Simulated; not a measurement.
# How long does CCSD(T) take for CH6BBrOSi?

CH6BBrOSi (SMILES BOC([SiH3])Br) has 11 atoms, and is taken here as neutral and with spin multiplicity 1. A run at the CCSD(T)/def2-TZVPP level (267 basis functions) took 4.4 min, on 4 threads of an Arm Neoverse V2. Every run below took under five minutes.

Neighbour distances include: C–Br 1.97 Å, Si–C 1.90 Å, C–O 1.40 Å, B–O 1.35 Å. Single points, computed with an electronic-structure code. Each run used 4 threads of an Arm Neoverse V2.

| Method | Basis | Energy (hartree) | Correlation energy (hartree) | HOMO–LUMO gap (eV) | Dipole (D) | Wall time | Notes |
| --- | --- | --- | --- | --- | --- | --- | --- |
| BLYP-D4 | def2-TZVPP (267 functions) | −3005.50241 | – | 4.53 | – | 2.4 s |  |
| revPBE-D4 | def2-TZVPP (267 functions) | −3005.20774 | – | 4.59 | – | 2.4 s |  |
| B97M-V | def2-TZVPP (267 functions) | −3004.95965 | – | 5.18 | – | 12 s |  |
| r²SCAN-D4 | def2-TZVPP (267 functions) | −3005.38967 | – | 5.09 | 1.42 | 5.5 s | also forces |
| HSE06-D4 | def2-TZVPP (267 functions) | −3004.91779 | – | 6.02 | – | 3.8 s |  |
| PBE0-D4 | def2-TZVPP (267 functions) | −3004.92833 | – | 6.80 | – | 3.6 s |  |
| ωB97X-V | def2-TZVPP (267 functions) | −3005.18908 | – | 11.36 | – | 9.0 s |  |
| PBE-QIDH | def2-TZVPP (267 functions) | −3004.50754 | – | – | – | 6.5 s | 17 frozen orbitals |
| MP2 | def2-QZVPP (510 functions) | −3003.67608 | −1.27493 | – | – | 26 s | 17 frozen orbitals |
| RPA@PBE | def2-TZVPP (267 functions) | −3003.76603 | −1.49959 | – | – | 6.0 s | 17 frozen orbitals |
| CCSD(T) | def2-TZVPP (267 functions) | −3003.32858 | −0.99254 | – | – | 4.4 min | 17 frozen orbitals |

On like hardware and at like settings, PBE-QIDH/def2-TZVPP took about 2.8 times as long as BLYP-D4/def2-TZVPP, RPA@PBE/def2-TZVPP about 2.5 times and CCSD(T)/def2-TZVPP about 110 times. No ratio to BLYP-D4/def2-TZVPP is drawn for r²SCAN-D4/def2-TZVPP or MP2/def2-QZVPP, since the runs differ in settings.

The CCSD(T)/def2-TZVPP run was launched with `dft run in.yaml --threads 4 --pin off --events-out ev --progress --plain --max-ram 10444MiB`.

Times are wall-clock times, each measured once on a shared host, where other jobs can slow it. The program was a development build of December 2026, and later builds may differ in speed. Unless noted, its times include a search for a lower state from other starts. The results hold for the settings shown, and need not be converged.
